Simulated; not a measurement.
# The cost of calculations on CH6BNS

CH6BNS has 10 atoms, and is taken here with a charge of +1 and with spin multiplicity 2. A run at the revPBE0-D3(BJ)-ATM/cc-pVTZ-DK level (208 basis functions) took 34 s, on 2 threads of an Arm Neoverse V1. Every run below took under a minute.

Neighbour distances include: C–S 1.82 Å, B–S 1.76 Å, C–N 1.44 Å, N–H 1.01 Å. Single point with forces, computed with an electronic-structure code. Settings: def2-TZVPP (219 functions); restricted open-shell. PBEsol took 17 s on 2 threads of an Arm Neoverse V1. Result: energy −517.73218 hartree.

Another geometry was used too. Neighbour distances include: C–S 1.80 Å, B–S 1.70 Å, C–N 1.32 Å, N–H 0.99 to 1.11 Å. The geometry need not be a minimum. Single point, run with an electronic-structure code. Settings: cc-pVTZ-DK (208 functions); restricted open-shell. revPBE0-D3(BJ)-ATM took 34 s on 2 threads of an Arm Neoverse V1. Result: energy −520.24857 hartree.

The revPBE0-D3(BJ)-ATM/cc-pVTZ-DK run was launched with `dft run in.yaml --threads 2 --pin off --events-out ev --progress --plain --max-ram 4352MiB`.

Each time is the wall time of a single run on a host shared with other jobs, which makes it rough. The times of the program are those of a development build of December 2026. Unless noted, its times include a search for a lower state from other starts. Results belong to these settings; their convergence is not shown here.
